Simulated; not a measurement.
# Timings for Sr2O2: PBE, CCSD(T) and more

Sr2O2 has 4 atoms, and is taken here as neutral and with spin multiplicity 1. A run at the CCSD(T)/def2-TZVPP level (142 basis functions) took 28 s, on 4 threads of an Arm Neoverse V2, building on an earlier run.

Neighbour distances: Sr–Sr 3.57 Å, Sr–O 2.30 Å, O–O 1.52 Å. Single points, run with an electronic-structure code. Settings: no search from other starts; core potential; started from an earlier run. Each one ran with 4 threads of an Arm Neoverse V2.

| Method | Basis | Energy (hartree) | Correlation energy (hartree) | HOMO–LUMO gap (eV) | Dipole (D) | Wall time | Notes |
| --- | --- | --- | --- | --- | --- | --- | --- |
| LDA | def2-TZVP (128 functions) | −210.69279 | – | 0.70 | – | 0.60 s |  |
| PBE-D4 | def2-TZVP (128 functions) | −211.80337 | – | 0.68 | 0.64 | 1.3 s | also forces |
| r²SCAN-D4 | def2-TZVP (128 functions) | −211.89481 | – | 0.72 | – | 2.4 s |  |
| PBE0-D4 | def2-TZVP (128 functions) | −211.76462 | – | 1.41 | – | 1.8 s |  |
| B2PLYP | def2-TZVP (128 functions) | −211.69466 | – | – | – | 2.3 s | 2 frozen orbitals |
| CCSD(T) | def2-TZVPP (142 functions) | −211.45092 | −0.97468 | – | – | 28 s | 2 frozen orbitals |

No ratio to PBE-D4/def2-TZVP is drawn for the higher levels, since the runs differ in settings.

The CCSD(T)/def2-TZVPP run was launched with `dft run in.yaml --threads 4 --pin off --events-out ev --progress --plain --max-ram 3916MiB`.

Times are wall-clock times, each measured once on a host shared with other jobs, which makes it rough. The program was a development build of December 2026, and later builds may differ in speed. Results belong to these settings; their convergence is not shown here.
